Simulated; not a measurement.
C2H5P at 5 levels of theory: results, times and hardware

C2H5P (SMILES CC=P) has 8 atoms, and is taken here as neutral and with spin multiplicity 1. A run at the PBE0/def2-SVP level (71 basis functions) took 9.3 s, on 1 thread of an Arm Neoverse N1. Every run below took under a minute.

Neighbour distances: C–P 1.67 Å, C–C 1.49 Å, P–H 1.40 Å, C–H 1.08 to 1.09 Å. Single points with forces, computed with an electronic-structure code. Each one ran with 1 thread of an Arm Neoverse N1.

Method    Basis                         Energy (hartree)  Correlation energy (hartree)  HOMO–LUMO gap (eV)  Dipole (D)  Wall time  Notes
PBE       aug-cc-pVDZ (118 functions)   −420.27182        –                             3.89                1.53        21 s
HF        x2c-TZVPPall (174 functions)  −420.23344        –                             11.35               1.53        2.3 s      density fitting; scalar-relativistic; low accuracy setting
B3LYP     6-31G* (59 functions)         −420.53885        –                             5.48                1.69        8.1 s
PBE0      def2-SVP (71 functions)       −420.14213        –                             5.88                1.48        9.3 s
CCSDT(Q)  STO-6G (24 functions)         −418.89628        −0.22155                      –                   –           22 s       7 frozen orbitals; scalar-relativistic; low accuracy setting

No ratio to PBE/aug-cc-pVDZ is drawn for B3LYP/6-31G*, PBE0/def2-SVP or CCSDT(Q)/STO-6G, since the runs differ in settings.

The PBE0/def2-SVP run was launched with:
    dft run job.yaml --threads 1 --pin off --max-ram 2610MiB --events-out events.jsonl --progress --plain --runs-dir runs

Each time is the wall time of a single run on a host shared with other jobs, which makes it rough. The times of the program are those of a development build of December 2026. Unless noted, its times include a search for a lower state from other starts. The results hold for the settings shown, and need not be converged.
